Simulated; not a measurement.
How long does RPA@PBE take for GeSiNH?

GeSiNH has 4 atoms, and is taken here as neutral and with spin multiplicity 5, which need not be its ground state. A run at the RPA@PBE/cc-pVDZ level (64 basis functions) needed 23 s, on 1 thread of an Arm Neoverse V2. Every run below took under five minutes.

Neighbour distances: Ge–Si 2.27 Å, Si–N 1.66 Å, Ge–H 1.82 Å, Si–H 1.69 Å. Single points, computed with an electronic-structure code. Settings: cc-pVDZ (64 functions); unrestricted. Each run used 1 thread of an Arm Neoverse V2.

Method   Energy (hartree)  Correlation energy (hartree)  Dipole (D)  Wall time  Notes
LDA      −2416.77540       –                             –           7.0 s
PBE      −2421.02868       –                             –           16 s
B97M-V   −2421.07016       –                             –           1.8 min
r²SCAN   −2421.48321       –                             1.72        67 s       also forces
HF       −2419.08354       –                             –           9.0 s
B3LYP    −2421.60804       –                             –           24 s
PBE0     −2421.10112       –                             0.91        15 s       also forces
ωB97M-V  −2421.39034       –                             0.61        62 s       also forces
B2PLYP   −2420.94325       –                             –           17 s       20 frozen orbitals
RPA@PBE  −2419.51954       −0.52549                      –           23 s       20 frozen orbitals

No ratio to PBE is drawn for the higher levels, because of different settings or searches for a lower state.

The RPA@PBE run was launched with:
    dft run in.yaml --threads 1 --pin off --events-out ev --progress --plain --max-ram 2393MiB

Times are wall-clock times, each measured once on a host shared with other jobs, which makes it rough. The program was a development build of December 2026, and later builds may differ in speed. Unless noted, its times include a search for a lower state from other starts. The results hold for the settings shown, and need not be converged.
